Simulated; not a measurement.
# MgH3SeO: results and run times by method

MgH3SeO has 6 atoms, and is taken here with a charge of +1 and with spin multiplicity 1. A run at the CCSD(T)/def2-TZVPP level (153 basis functions) finished in 57 s, on 2 threads of an Arm Neoverse V1. Every run below took under a minute.

Neighbour distances: Mg–Se 2.36 Å, Mg–O 1.99 Å, Se–H 1.47 Å, O–H 0.97 Å. Single points, run with an electronic-structure code. Settings: def2-TZVPP (153 functions). Hardware for each run: 2 threads of an Arm Neoverse V1.

| Method | Energy (hartree) | Correlation energy (hartree) | HOMO–LUMO gap (eV) | Wall time | Notes |
| --- | --- | --- | --- | --- | --- |
| PBE-D4 | −2677.95316 | – | – | 1.6 s |  |
| r²SCAN-D4 | −2678.44532 | – | – | 4.1 s |  |
| B3LYP-D4 | −2678.58286 | – | – | 2.5 s |  |
| PBE0-D4 | −2678.05102 | – | 4.07 | 2.7 s |  |
| ωB97M-V | −2678.34418 | – | – | 9.5 s |  |
| CCSD(T) | −2676.70100 | −0.75052 | – | 57 s | 11 frozen orbitals |

At the same numerical settings on the same kind of machine, r²SCAN-D4 took about 2.5 times as long as PBE-D4, ωB97M-V about 5.8 times and CCSD(T) about 35 times.

The CCSD(T) run was launched with `dft run in.yaml --threads 2 --pin off --events-out ev --progress --plain --max-ram 4352MiB`.

Each time is the wall time of a single run on a host shared with other jobs, which makes it rough. The times of the program are those of a development build of December 2026. Unless noted, its times include a search for a lower state from other starts. The results hold for the settings shown, and need not be converged.
